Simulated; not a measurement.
# Timings for CH7NO2Si: LDA and BHLYP

CH7NO2Si has 12 atoms, and is taken here with a charge of +1 and with spin multiplicity 2. A run at the BHLYP-D3(BJ)/cc-pVDZ level (109 basis functions) took 3.8 s, on 4 threads of an Arm Neoverse V2.

Neighbour distances include: Si–O 1.64 Å, Si–N 1.73 Å, Si–C 1.88 Å, C–O 1.43 Å. Single points, run with an electronic-structure code. Settings: unrestricted. Hardware for each run: 4 threads of an Arm Neoverse V2.

| Method | Basis | Energy (hartree) | Wall time | Notes |
| --- | --- | --- | --- | --- |
| LDA | aug-cc-pVDZ (182 functions) | −533.68509 | 3.1 s | density fitting |
| BHLYP-D3(BJ) | cc-pVDZ (109 functions) | −536.59686 | 3.8 s | also forces |

No ratio is drawn from the two times, since the runs differ in settings.

The BHLYP-D3(BJ)/cc-pVDZ run was launched with `dft run in.yaml --threads 4 --pin off --events-out ev --progress --plain --max-ram 10444MiB`.

Each time is the wall time of a single run on a shared host, where other jobs can slow it. The times of the program are those of a development build of December 2026. Unless noted, its times include a search for a lower state from other starts. Results belong to these settings; their convergence is not shown here.
